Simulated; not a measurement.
# The cost of calculations on C2H5Sn

C2H5Sn has 8 atoms, and is taken here with a charge of +1 and with spin multiplicity 1. A run at the r²SCAN-D4/def2-SVP level (79 basis functions) finished in 4.2 s, on 1 thread of an Intel Xeon at 2.5 GHz (Skylake/Cascade Lake).

Neighbour distances: C–C 1.34 Å, Sn–H 1.89 Å, C–H 1.08 to 1.10 Å. No bond of normal length joins C2H4 and SnH, which come within 2.53 Å. Single points, run with an electronic-structure code. Each one ran with 1 thread of an Intel Xeon at 2.5 GHz (Skylake/Cascade Lake).
- r²SCAN-D4 (def2-SVP, 79 functions; no search from other starts; core potential): 4.2 s; energy −293.16151 hartree
- HF (STO-3G, 42 functions): 1.8 s; energy −6040.74004 hartree

No cost ratio is given, since the runs differ in settings.

The r²SCAN-D4/def2-SVP run was launched with `dft run input.yaml --threads 1 --pin off --max-ram 2610MiB --events-out events.jsonl --progress --plain --runs-dir runs`.

Each time is the wall time of a single run on a shared host, where other jobs can slow it. The program was a development build of December 2026, and later builds may differ in speed. Unless noted, its times include a search for a lower state from other starts. The results hold for the settings shown, and need not be converged.
